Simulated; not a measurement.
# GaAlH2O2 at 2 levels of theory: results, times and hardware

GaAlH2O2 (SMILES [OH][AlH][O][Ga]) has 6 atoms, and is taken here as neutral and with spin multiplicity 3, which need not be its ground state. A run at the PBE0/def2-TZVPD level (195 basis functions) needed 2.7 min, on 2 threads of an AMD EPYC (Zen 3). Every run below took under five minutes.

Neighbour distances: Ga–O 1.80 Å, Al–O 1.70 to 1.71 Å, Al–H 1.57 Å, O–H 0.96 Å. Single point, run with an electronic-structure code. Settings: def2-TZVPD (195 functions); unrestricted. PBE0 took 2.7 min on 2 threads of an AMD EPYC (Zen 3). Result: energy −2318.49882 hartree.

Another geometry was used too. Neighbour distances: Ga–O 1.80 Å, Al–O 1.65 to 1.68 Å, Al–H 1.51 Å, O–H 0.95 Å. Single point, run with an electronic-structure code. Settings: def2-SVP (88 functions); unrestricted; no search from other starts. r²SCAN-D4 took 11 s on 2 threads of an AMD EPYC (Zen 3). Result: energy −2318.39247 hartree.

The PBE0/def2-TZVPD run was launched with `dft run input.yaml --threads 2 --pin off --max-ram 4350MiB --events-out events.jsonl --progress --plain --runs-dir runs`.

Each time is the wall time of a single run on a host shared with other jobs, which makes it rough. The times of the program are those of a development build of December 2026. Unless noted, its times include a search for a lower state from other starts. The results hold for the settings shown, and need not be converged.
